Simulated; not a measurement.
# The cost of calculations on CrIn31P32

The system is a supercell of composition CrIn31P32 with a charge of +2 per cell. A run at the HSE06 level (64 atoms, 1×1×1 shifted k mesh) took 70 s, on one NVIDIA GB200 GPU and 8 threads of an Arm Neoverse V2. Every run below took under five minutes.

Cell: 64 atoms, edges of 11.756 Å, angles of 90°, 25.39 Å³ per atom. Single point with forces, populations and analysis of states, computed with an electronic-structure code. Settings: plane waves to 420 eV with PAW; a 1×1×1 shifted k mesh; spin-polarised; symmetry off. HSE06 took 70 s on one NVIDIA GB200 GPU and 8 threads of an Arm Neoverse V2. Result: largest force 0.786 eV/Å.

At one k point in this cell, the results of HSE06 may be off. The forces show that the atoms are well away from equilibrium.

Starting cell: 64 atoms, edges of 11.756 Å, angles of 90°, 25.39 Å³ per atom. Its atoms' positions may differ from those above. Relaxation of the atoms, run with an electronic-structure code. Further output: populations. Settings: plane waves to 420 eV with PAW; a 1×1×1 shifted k mesh; spin-polarised; symmetry off. PBEsol took 11 s on one NVIDIA GB200 GPU and 8 threads of an Arm Neoverse V2. Result: no gap, net moment 1.01 μB.

The HSE06 run was launched with `dft run in.yaml --threads 8 --pin off --max-ram 118750MiB --runs-dir r --events-out ev --progress --plain --backend cuda --devices 0, --max-vram 170GiB`.

Times are wall-clock times, each measured once on a host shared with other jobs, which makes it rough. Other jobs may have used the GPU too. The program was a development build of December 2026, and later builds may differ in speed. With spin, its times can include a search for a lower state. The 1×1×1 mesh is coarse, and a denser one would cost more. Results belong to these settings; their convergence is not shown here.
